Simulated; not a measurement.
The cost of calculations on CH6BNaSe

CH6BNaSe (SMILES CB[SeH+][NaH-]) has 10 atoms, and is taken here as neutral and with spin multiplicity 1. A run at the r²SCAN-D4/def2-SVP level (105 basis functions) took 1.9 s, on 2 threads of an Arm Neoverse V2.

Neighbour distances include: Na–Se 2.96 Å, B–Se 1.88 Å, B–C 1.57 Å, Se–H 1.44 Å. Single points, run with an electronic-structure code. Hardware for each run: 2 threads of an Arm Neoverse V2.

Method     Basis                     Energy (hartree)  Wall time  Notes
r²SCAN-D4  def2-SVP (105 functions)  −2629.89099       1.9 s      no search from other starts
HF         STO-3G (43 functions)     −2598.59620       0.16 s

No ratio is drawn from the two times, since the runs differ in settings.

The r²SCAN-D4/def2-SVP run was launched with:
    dft run input.yaml --threads 2 --pin off --max-ram 4350MiB --events-out events.jsonl --progress --plain --runs-dir runs

Each time is the wall time of a single run on a shared host, where other jobs can slow it. The times of the program are those of a development build of December 2026. Unless noted, its times include a search for a lower state from other starts. Results belong to these settings; their convergence is not shown here.
